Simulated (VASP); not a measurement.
What LDA and r²SCAN cost for TcPt3

The system is a crystal of composition TcPt3. A relaxation of cell and atoms at the r²SCAN-D3(BJ) level (4 atoms, 5×5×5 k mesh) finished in 2.7 min in VASP, with 1 MPI rank on an Intel Xeon. Every run below took under five minutes.

Starting cell: 4 atoms, space group Pm-3m, edges of 3.902 Å, angles of 90°, 14.86 Å³ per atom. Relaxations of cell and atoms, run with VASP 6.6.1. Settings: no spin polarisation.

Method         Basis                    k mesh  Relaxed volume (Å³/atom)  Gap (eV)  Wall time  Hardware
LDA            PAW (Pt, Tc_pv), 600 eV  6×6×6   14.50                     none      26 s       1 MPI rank, Intel Xeon 6975P-C (Granite Rapids)
r²SCAN-D3(BJ)  PAW (Pt, Tc_pv), 550 eV  5×5×5   14.77                     none      2.7 min    1 MPI rank, Intel Xeon

No ratio is drawn from the two times, since the runs differ in hardware and settings. The time of r²SCAN-D3(BJ) includes a first relaxation with PBE, which took 35 s.

Each step of the r²SCAN-D3(BJ) run was launched with:
    mpirun -np 1 vasp_std > vasp.out

Each time is the wall time of a single run on a host shared with other jobs, which makes it rough. Results belong to these settings; their convergence is not shown here.
